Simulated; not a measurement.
# Si2H3F2 at 2 levels of theory: results, times and hardware

Si2H3F2 (SMILES F[SiH](F)[SiH2-]) has 7 atoms, and is taken here with a charge of −1 and with spin multiplicity 3, which need not be its ground state. A run at the PBE0/def2-TZVPD level (193 basis functions) finished in 21 s, on 2 threads of an Intel Xeon Platinum 8488C (Sapphire Rapids). Every run below took under a minute.

Neighbour distances: Si–Si 2.32 Å, Si–F 1.68 Å, Si–H 1.52 to 1.55 Å. Single point, computed with an electronic-structure code. Settings: def2-TZVPD (193 functions); unrestricted. PBE0 took 21 s on 2 threads of an Intel Xeon Platinum 8488C (Sapphire Rapids). Result: energy −780.17157 hartree.

Another geometry was used too. Neighbour distances: Si–Si 2.22 Å, Si–F 1.65 Å, Si–H 1.50 to 1.52 Å. Single point, run with an electronic-structure code. Settings: def2-SVPD (118 functions); unrestricted; no search from other starts. r²SCAN-D4 took 3.9 s on 2 threads of an Intel Xeon Platinum 8488C (Sapphire Rapids). Result: energy −780.03971 hartree.

The highest filled level lies above zero in at least one run, where the extra charge is then held only by the finite basis.

The PBE0/def2-TZVPD run was launched with `dft run input.yaml --threads 2 --pin off --max-ram 4350MiB --events-out events.jsonl --progress --plain --runs-dir runs`.

Times are wall-clock times, each measured once on a host shared with other jobs, which makes it rough. The times of the program are those of a development build of December 2026. Unless noted, its times include a search for a lower state from other starts. The results hold for the settings shown, and need not be converged.
